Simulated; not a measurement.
# How long does r²SCAN take for CHClSiSn?

CHClSiSn (SMILES ClC=[Si]=[Sn]) has 5 atoms, and is taken here as neutral and with spin multiplicity 3, which need not be its ground state. A run at the r²SCAN-D4/def2-SVP level (81 basis functions) took 1.6 s, on 2 threads of an Intel Xeon 6975P-C (Granite Rapids). Every run below took under ten seconds.

Neighbour distances: Sn–Si 2.40 Å, C–Cl 1.76 Å, Si–C 1.78 Å, C–H 1.08 Å. Single points, run with an electronic-structure code. Settings: unrestricted. Each run used 2 threads of an Intel Xeon 6975P-C (Granite Rapids).

| Method | Basis | Energy (hartree) | Wall time | Notes |
| --- | --- | --- | --- | --- |
| r²SCAN-D4 | def2-SVP (81 functions) | −1002.34302 | 1.6 s | no search from other starts; core potential |
| HF | STO-3G (51 functions) | −6741.30665 | 2.6 s |  |

No ratio is drawn from the two times, since the runs differ in settings. ⟨S²⟩ of the unrestricted determinant reaches 2.49, against 2.00 for a pure spin state.

The r²SCAN-D4/def2-SVP run was launched with `dft run input.yaml --threads 2 --pin off --max-ram 4350MiB --events-out events.jsonl --progress --plain --runs-dir runs`.

Times are wall-clock times, each measured once on a shared host, where other jobs can slow it. The program was a development build of December 2026, and later builds may differ in speed. Unless noted, its times include a search for a lower state from other starts. The results hold for the settings shown, and need not be converged.
